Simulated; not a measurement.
# C4H6F2OSe: results and run times by method

C4H6F2OSe (SMILES CC(F)[Se]C(F)C=O) has 14 atoms, and is taken here as neutral and with spin multiplicity 1. A run at the r²SCAN-D4/def2-SVP level (160 basis functions) finished in 2.1 s, on 4 threads of an Arm Neoverse V2.

Neighbour distances include: C–Se 2.01 Å, C–F 1.36 Å, C–O 1.20 Å, C–C 1.50 to 1.51 Å. Single points, run with an electronic-structure code. Each run used 4 threads of an Arm Neoverse V2.
- r²SCAN-D4 (def2-SVP, 160 functions; no search from other starts): 2.1 s; energy −2831.62045 hartree
- HF (STO-3G, 59 functions): 0.26 s; energy −2796.54480 hartree

No cost ratio is given, since the runs differ in settings.

The r²SCAN-D4/def2-SVP run was launched with `dft run input.yaml --threads 4 --pin off --max-ram 7830MiB --events-out events.jsonl --progress --plain --runs-dir runs`.

Each time is the wall time of a single run on a shared host, where other jobs can slow it. The program was a development build of December 2026, and later builds may differ in speed. Unless noted, its times include a search for a lower state from other starts. Results belong to these settings; their convergence is not shown here.
